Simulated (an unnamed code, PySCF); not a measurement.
# How long does CCSD(T) take for SiH4SO3?

SiH4SO3 has 9 atoms, and is taken here as neutral and with spin multiplicity 1. A run at the CCSD(T)/def2-TZVPP level (233 basis functions) took 1.7 min in the unnamed code, on 4 threads of an Arm Neoverse V2.

Neighbour distances: Si–S 2.13 Å, Si–O 1.63 Å, S–H 1.34 Å, O–H 0.96 Å. The geometry need not be a minimum. Single points, computed with the unnamed code. Each one ran with 4 threads of an Arm Neoverse V2.

| Method | Basis | Energy (hartree) | Correlation energy (hartree) | HOMO–LUMO gap (eV) | Wall time | Notes |
| --- | --- | --- | --- | --- | --- | --- |
| LDA | def2-TZVPP (233 functions) | −911.94860 | – | – | 1.1 s |  |
| PBE-D4 | def2-TZVPP (233 functions) | −915.53815 | – | – | 1.9 s |  |
| B97M-V | def2-TZVPP (233 functions) | −915.84897 | – | – | 7.0 s |  |
| r²SCAN-D4 | def2-TZVPP (233 functions) | −915.93667 | – | – | 3.5 s |  |
| HF | STO-3G (37 functions) | −902.69967 | – | – | 0.10 s |  |
| B3LYP-D4 | def2-TZVPP (233 functions) | −916.14264 | – | – | 2.5 s |  |
| PBE0-D4 | def2-TZVPP (233 functions) | −915.59866 | – | 7.88 | 2.6 s |  |
| ωB97M-V | def2-TZVPP (233 functions) | −915.99135 | – | – | 8.0 s |  |
| PBE-QIDH | def2-TZVPP (233 functions) | −915.39946 | – | – | 6.0 s | 13 frozen orbitals |
| MP2 | def2-QZVPP (431 functions) | −914.85217 | −1.09906 | – | 25 s | 13 frozen orbitals |
| RPA@PBE | def2-TZVPP (233 functions) | −915.23644 | −1.57835 | – | 6.0 s | 13 frozen orbitals |
| CCSD(T) | def2-TZVPP (233 functions) | −914.79966 | −1.07856 | – | 1.7 min | 13 frozen orbitals |

On like hardware and at like settings, PBE-QIDH/def2-TZVPP took about 3.2 times as long as PBE-D4/def2-TZVPP, RPA@PBE/def2-TZVPP about 3.2 times and CCSD(T)/def2-TZVPP about 54 times. No ratio to PBE-D4/def2-TZVPP is drawn for MP2/def2-QZVPP, since the runs differ in settings.

Another geometry was used too. Neighbour distances: Si–S 2.12 Å, Si–O 1.63 Å, S–H 1.34 Å, O–H 0.96 Å. Single points, run with PySCF 2.14.0. Hardware for each run: 1 thread of an Arm Neoverse V2.

| Method | Basis | Energy (hartree) | Correlation energy (hartree) | HOMO–LUMO gap (eV) | Dipole (D) | Notes |
| --- | --- | --- | --- | --- | --- | --- |
| BP86 | def2-SVP (98 functions) | −915.60648 | – | 6.13 | 0.98 | also forces |
| HF | def2-SVP (98 functions) | −913.16955 | – | 14.59 | 0.86 | also forces |
| PBE0 | def2-SVP (98 functions) | −915.04550 | – | 8.32 | 0.93 | also forces |
| CCSD | 6-31G (61 functions) | −913.79431 | −0.48616 | – | – | 13 frozen orbitals |

At the same numerical settings on the same kind of machine, PBE0/def2-SVP took about as long as BP86/def2-SVP. No ratio to BP86/def2-SVP is drawn for CCSD/6-31G, since the runs differ in settings.

The CCSD(T)/def2-TZVPP run was launched with `dft run in.yaml --threads 4 --pin off --events-out ev --progress --plain --max-ram 9574MiB`.

Each time is the wall time of a single run on a shared host, where other jobs can slow it. The unnamed code was a development build of December 2026, and later builds may differ in speed. Unless noted, its times include a search for a lower state from other starts. The results hold for the settings shown, and need not be converged.
